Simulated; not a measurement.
# What PBE and PBE0 cost for Nb2Si22O48

The system is a supercell of composition Nb2Si22O48. A run at the PBE0 level (72 atoms, 1×1×1 shifted k mesh) needed 26 s, on one NVIDIA H100 GPU and 4 threads of an AMD EPYC 7R13 (Zen 3). Every run below took under a minute.

Cell: 72 atoms, edges of 9.902, 9.902 and 10.886 Å, angles of 90°, 90° and 120°, 12.84 Å³ per atom. Single points with forces, populations and analysis of states, computed with an electronic-structure code. Settings: a 1×1×1 shifted k mesh; no spin polarisation; symmetry off. Each run used one NVIDIA H100 GPU and 4 threads of an AMD EPYC 7R13 (Zen 3).

| Method | Basis | Gap (eV) | Largest force (eV/Å) | Wall time |
| --- | --- | --- | --- | --- |
| PBE | PAW, 420 eV | 0.96 | 0.243 | 5.9 s |
| r²SCAN | PAW, 500 eV | 1.22 | 0.526 | 5.9 s |
| PBE0 | PAW, 420 eV | 2.92 | 0.418 | 26 s |

No ratio to PBE is drawn for r²SCAN or PBE0, because of different settings or a GPU on a shared host. The gap is 1.96 eV wider with PBE0 than with PBE.

The PBE0 run was launched with `dft run in.yaml --threads 4 --pin off --max-ram 42750MiB --runs-dir r --events-out ev --progress --plain --backend cuda --devices 0, --max-vram 37GiB`.

Each time is the wall time of a single run on a shared host, where other jobs can slow it. Other jobs may have used the GPU too. The program was a development build of December 2026, and later builds may differ in speed. Gaps lie between the cell's highest filled and lowest empty level on the k mesh. The 1×1×1 mesh is coarse, and a denser one would cost more. The results hold for the settings shown, and need not be converged.
